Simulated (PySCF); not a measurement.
# How long does CCSD(T) take for ZrNH3F4?

ZrNH3F4 has 9 atoms, and is taken here as neutral and with spin multiplicity 1. A run at the CCSD(T)/def2-SVP level (116 basis functions) needed 2.6 min in PySCF, on 2 threads of an Intel Xeon 6975P-C (Granite Rapids). Every run below took under five minutes.

Neighbour distances: Zr–F 1.91 to 1.92 Å, Zr–N 2.46 Å, N–H 1.01 Å. Single points, computed with PySCF 2.14.0. Settings: density fitting; core potential. Hardware for each run: 2 threads of an Intel Xeon 6975P-C (Granite Rapids).

| Method | Basis | Energy (hartree) | Correlation energy (hartree) | HOMO–LUMO gap (eV) | Dipole (D) | Wall time | Notes |
| --- | --- | --- | --- | --- | --- | --- | --- |
| PBE-D4 | def2-TZVPP (253 functions) | −503.15941 | – | 6.99 | 5.21 | 14 s |  |
| SVWN5 | def2-TZVPP (253 functions) | −500.49692 | – | 6.87 | 5.30 | 11 s |  |
| r²SCAN-D4 | def2-TZVPP (253 functions) | −503.42113 | – | 7.61 | 5.30 | 23 s |  |
| B3LYP-D4 | def2-TZVPP (253 functions) | −503.61469 | – | 9.10 | 5.34 | 12 s |  |
| PBE0-D4 | def2-TZVPP (253 functions) | −503.12597 | – | 9.66 | 5.37 | 11 s |  |
| ωB97M-V | def2-TZVPP (253 functions) | −503.38126 | – | 13.13 | 5.37 | 63 s |  |
| PBE-QIDH | def2-TZVPP (253 functions) | −503.01453 | – | – | – | 12 s | 5 frozen orbitals |
| MP2 | def2-TZVPP (253 functions) | −502.66645 | −1.58879 | – | – | 4.5 s | 5 frozen orbitals |
| CCSD(T) | def2-SVP (116 functions) | −501.71565 | −1.22297 | – | – | 2.6 min | 5 frozen orbitals |

With matching settings and hardware, ωB97M-V/def2-TZVPP took about 4.4 times as long as PBE-D4/def2-TZVPP, PBE-QIDH/def2-TZVPP about 0.85 times and MP2/def2-TZVPP about 0.31 times. A ratio under one can come from fewer iterations or a quieter host. No ratio to PBE-D4/def2-TZVPP is drawn for CCSD(T)/def2-SVP, since the runs differ in settings.

The CCSD(T)/def2-SVP run was launched with `python input.py`.

Times are wall-clock times, each measured once on a shared host, where other jobs can slow it. Results belong to these settings; their convergence is not shown here.
